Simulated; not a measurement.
# The cost of calculations on C2H3FOSi

C2H3FOSi has 8 atoms, and is taken here as neutral and with spin multiplicity 1. A run at the CCSD(T)/def2-TZVPP level (208 basis functions) took 1.8 min, on 2 threads of an Arm Neoverse V2.

Neighbour distances include: Si–O 1.74 Å, Si–C 1.82 to 2.12 Å, C–F 1.31 Å, C–O 1.35 Å. Single points, run with an electronic-structure code. Each run used 2 threads of an Arm Neoverse V2.

| Method | Basis | Energy (hartree) | Correlation energy (hartree) | HOMO–LUMO gap (eV) | Dipole (D) | Wall time | Notes |
| --- | --- | --- | --- | --- | --- | --- | --- |
| BLYP-D4 | def2-TZVPP (208 functions) | −542.63914 | – | 4.58 | – | 2.4 s |  |
| revPBE-D4 | def2-TZVPP (208 functions) | −542.55687 | – | 4.64 | – | 2.4 s |  |
| B97M-V | def2-TZVPP (208 functions) | −542.54961 | – | 5.13 | – | 10 s |  |
| r²SCAN-D4 | def2-TZVPP (208 functions) | −542.53241 | – | 5.23 | 1.82 | 6.0 s | also forces |
| HSE06-D4 | def2-TZVPP (208 functions) | −542.27567 | – | 5.94 | – | 3.4 s |  |
| LC-ωPBE | def2-TZVPP (208 functions) | −542.43098 | – | 11.61 | – | 3.0 s |  |
| PBE0-D4 | def2-TZVPP (208 functions) | −542.29391 | – | 6.72 | – | 3.1 s |  |
| B2PLYP | def2-TZVPP (208 functions) | −542.38892 | – | – | – | 6.5 s | 9 frozen orbitals |
| MP2 | def2-QZVPP (388 functions) | −541.81633 | −0.97577 | – | – | 20 s | 9 frozen orbitals |
| RPA@PBE | def2-TZVPP (208 functions) | −542.17961 | −1.42550 | – | – | 6.0 s | 9 frozen orbitals |
| CCSD(T) | def2-TZVPP (208 functions) | −541.78272 | −0.96255 | – | – | 1.8 min | 9 frozen orbitals |

With matching settings and hardware, B2PLYP/def2-TZVPP took about 2.7 times as long as BLYP-D4/def2-TZVPP, RPA@PBE/def2-TZVPP about 2.5 times and CCSD(T)/def2-TZVPP about 45 times. No ratio to BLYP-D4/def2-TZVPP is drawn for r²SCAN-D4/def2-TZVPP or MP2/def2-QZVPP, since the runs differ in settings.

The CCSD(T)/def2-TZVPP run was launched with `dft run in.yaml --threads 2 --pin off --events-out ev --progress --plain --max-ram 4352MiB`.

Each time is the wall time of a single run on a host shared with other jobs, which makes it rough. The program was a development build of December 2026, and later builds may differ in speed. Unless noted, its times include a search for a lower state from other starts. The results hold for the settings shown, and need not be converged.
